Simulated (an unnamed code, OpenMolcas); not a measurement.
# C2H6BFN: results and run times by method

C2H6BFN (SMILES [CH2]N(C)BF) has 11 atoms, and is taken here as neutral and with spin multiplicity 2. A run at the CCSD(T)/def2-SVP level (100 basis functions) needed 3.0 min in the unnamed code, on 1 thread of an Arm Neoverse V1.

Neighbour distances include: B–F 1.34 Å, C–N 1.38 to 1.45 Å, B–N 1.41 Å, C–H 1.08 to 1.09 Å. Single points, run with the unnamed code. Settings: def2-SVP (100 functions); unrestricted. Each one ran with 1 thread of an Arm Neoverse V1.

| Method | Energy (hartree) | Correlation energy (hartree) | Wall time | Notes |
| --- | --- | --- | --- | --- |
| BLYP | −259.01543 | – | 13 s |  |
| PBE | −258.79072 | – | 14 s |  |
| r²SCAN | −258.96652 | – | 26 s |  |
| HF | −257.65614 | – | 5.1 s |  |
| CAM-B3LYP | −258.99636 | – | 20 s |  |
| PBE0 | −258.81765 | – | 17 s |  |
| ωB97X | −259.04307 | – | 68 s |  |
| MP2 | −258.35022 | −0.69408 | 5.7 s | 5 frozen orbitals |
| CCSD(T) | −258.41766 | −0.76151 | 3.0 min | 5 frozen orbitals |

No ratio to PBE is drawn for the higher levels, because of different settings or searches for a lower state. MP2 gives 91 % of the correlation energy of CCSD(T).

The geometry is the same as above. Single points, computed with OpenMolcas 26.06. Settings: def2-SVP (100 functions); unrestricted. Each run used 1 thread of an Intel Xeon 6975P-C (Granite Rapids).

| Method | Energy (hartree) | Dipole (D) | Notes |
| --- | --- | --- | --- |
| PBE | −258.79072 | 1.92 | also forces |
| r²SCAN | −258.96652 | 1.97 |  |
| HF | −257.65614 | 1.90 | also forces |
| B3LYP | −259.11522 | 1.87 | also forces |

At the same numerical settings on the same kind of machine, B3LYP took about as long as PBE. No ratio to PBE is drawn for r²SCAN, since the runs differ in settings.

The CCSD(T) run was launched with `dft run molecule.yaml --threads 1 --pin off --max-ram 3480MiB --events-out events.jsonl --progress --plain --runs-dir runs`.

Times are wall-clock times, each measured once on a host shared with other jobs, which makes it rough. The times of the unnamed code are those of a development build of December 2026. Unless noted, its times include a search for a lower state from other starts. Results belong to these settings; their convergence is not shown here.
